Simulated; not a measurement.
# C6H16Si at 9 levels of theory: results, times and hardware

C6H16Si has 23 atoms, and is taken here as neutral and with spin multiplicity 1. A run at the CCSD(T)/def2-SVP level (182 basis functions) took 2.4 min, on 4 threads of an Intel Xeon at 2.5 GHz, building on an earlier run. Every run below took under five minutes.

Neighbour distances: Si–C 1.89 to 1.90 Å, C–C 1.54 Å, C–H 1.10 to 1.11 Å. Single points, computed with an electronic-structure code. Settings: no search from other starts. Each run used 4 threads of an Intel Xeon at 2.5 GHz.

| Method | Basis | Energy (hartree) | Correlation energy (hartree) | HOMO–LUMO gap (eV) | Wall time | Notes |
| --- | --- | --- | --- | --- | --- | --- |
| PBE-D4 | def2-TZVP (319 functions) | −527.41593 | – | 6.50 | 14 s | started from an earlier run |
| r²SCAN-D4 | def2-TZVP (319 functions) | −527.72561 | – | 7.45 | 21 s | started from an earlier run |
| HF | 6-31G (99 functions) | −525.33914 | – | 16.03 | 5.5 s |  |
| B3LYP-D4 | def2-TZVP (319 functions) | −527.96764 | – | 8.04 | 23 s | started from an earlier run |
| PBE0-D4 | def2-TZVP (319 functions) | −527.49497 | – | 8.53 | 21 s | started from an earlier run |
| r²SCANh-D4 | def2-TZVP (319 functions) | −527.71773 | – | 8.13 | 33 s | started from an earlier run |
| MP2 | def2-TZVP (319 functions) | −526.74123 | −1.15372 | – | 21 s | 11 frozen orbitals; started from an earlier run |
| RPA@PBE | def2-TZVP (319 functions) | −527.49374 | −1.97485 | – | 29 s | 11 frozen orbitals; started from an earlier run |
| CCSD(T) | def2-SVP (182 functions) | −526.34428 | −1.11140 | – | 2.4 min | 11 frozen orbitals; started from an earlier run |

No ratio to PBE-D4/def2-TZVP is drawn for the higher levels, because of different settings or a start from an earlier run.

The CCSD(T)/def2-SVP run was launched with `dft run in.yaml --threads 4 --pin off --events-out ev --progress --plain --max-ram 4787MiB`.

Times are wall-clock times, each measured once on a host shared with other jobs, which makes it rough. The program was a development build of December 2026, and later builds may differ in speed. The results hold for the settings shown, and need not be converged.
